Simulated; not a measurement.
# ReS2: results and run times by method

The system is a crystal of composition ReS2. A relaxation of cell and atoms at the r²SCAN level (6 atoms, 4×4×4 k mesh) took 22 s, on 1 thread of an Arm Neoverse V2. Every run below took under a minute.

Starting cell: 6 atoms, space group Fd-3m, edges of 5.177 Å, angles of 60°, 16.35 Å³ per atom. Relaxation of cell and atoms, run with an electronic-structure code. Settings: plane waves to 500 eV with PAW; a 4×4×4 k mesh; no spin polarisation. r²SCAN took 22 s on 1 thread of an Arm Neoverse V2. Result: relaxed volume 14.40 Å³/atom, no gap.

Starting cell: 6 atoms, space group Fd-3m, edges of 5.574 Å, angles of 60°, 20.41 Å³ per atom. Relaxation of cell and atoms, computed with an electronic-structure code. Further output: populations. Settings: plane waves to 420 eV with PAW; a 3×3×3 k mesh; spin-polarised. PBE took 19 s on 1 thread of an Arm Neoverse V1. Result: relaxed volume 14.47 Å³/atom, no gap, net moment 1.15 μB.

The r²SCAN run was launched with `dft run input.yaml --threads 1 --pin off --max-ram 2560MiB --backend cpu --events-out ev --progress --plain --runs-dir out`.

Times are wall-clock times, each measured once on a shared host, where other jobs can slow it. The times of the program are those of a development build of December 2026. The 3×3×3 mesh is coarse, and a denser one would cost more. The results hold for the settings shown, and need not be converged.
